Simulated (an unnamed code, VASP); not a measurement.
The cost of calculations on Ta2SnSb4

The system is a crystal of composition Ta2SnSb4. A relaxation of cell and atoms at the r²SCAN+rVV10 level (7 atoms, 6×6×6 k mesh) took 3.2 min in the unnamed code, on 4 threads of an Arm Neoverse V1.

Starting cell: 7 atoms, space group I-42m, edges of 7.238 Å, angles of 134.9°, 134.9° and 65.6°, 26.75 Å³ per atom. Relaxation of cell and atoms, computed with the unnamed code. Settings: plane waves to 500 eV with PAW; a 6×6×6 k mesh; no spin polarisation. r²SCAN+rVV10 took 3.2 min on 4 threads of an Arm Neoverse V1. Result: relaxed volume 28.16 Å³/atom, no gap.

Starting cell: 7 atoms, space group I-42m, edges of 7.284 Å, angles of 132.9°, 132.9° and 68.8°, 29.07 Å³ per atom. Relaxation of cell and atoms, run with VASP 6.6.1. Settings: plane waves to 500 eV with PAW (Sb, Sn_d, Ta_pv); a 6×6×6 k mesh; no spin polarisation; PBEsol. Result: relaxed volume 30.04 Å³/atom, no gap.

The r²SCAN+rVV10 run was launched with:
    dft run input.yaml --threads 4 --pin off --max-ram 4608MiB --backend cpu --events-out ev --progress --plain --runs-dir out

Times are wall-clock times, each measured once on a shared host, where other jobs can slow it. The unnamed code was a development build of December 2026, and later builds may differ in speed. Results belong to these settings; their convergence is not shown here.
